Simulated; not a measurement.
# Timings for CH4Ag: PBE, CCSD(T) and more

CH4Ag has 6 atoms, and is taken here with a charge of +1 and with spin multiplicity 1. A run at the CCSD(T)/def2-TZVPPD level (161 basis functions) took 69 s, on 2 threads of an Arm Neoverse N1.

Neighbour distances: Ag–C 2.61 Å, C–H 1.09 to 1.11 Å. Single points, run with an electronic-structure code. Settings: def2-TZVPPD (161 functions); core potential. Hardware for each run: 2 threads of an Arm Neoverse N1.

| Method | Energy (hartree) | Correlation energy (hartree) | HOMO–LUMO gap (eV) | Wall time | Notes |
| --- | --- | --- | --- | --- | --- |
| PBE-D4 | −187.18512 | – | – | 2.4 s |  |
| r²SCAN-D4 | −187.25794 | – | – | 5.5 s |  |
| B3LYP-D4 | −187.30308 | – | – | 3.6 s |  |
| PBE0-D4 | −187.18578 | – | 6.83 | 3.0 s |  |
| ωB97M-V | −187.14610 | – | – | 11 s |  |
| CCSD(T) | −186.94900 | −0.84417 | – | 69 s | 1 frozen orbital |

With matching settings and hardware, r²SCAN-D4 took about 2.3 times as long as PBE-D4, ωB97M-V about 4.5 times and CCSD(T) about 29 times.

The CCSD(T) run was launched with `dft run in.yaml --threads 2 --pin off --events-out ev --progress --plain --max-ram 5222MiB`.

Times are wall-clock times, each measured once on a host shared with other jobs, which makes it rough. The times of the program are those of a development build of December 2026. Unless noted, its times include a search for a lower state from other starts. Results belong to these settings; their convergence is not shown here.
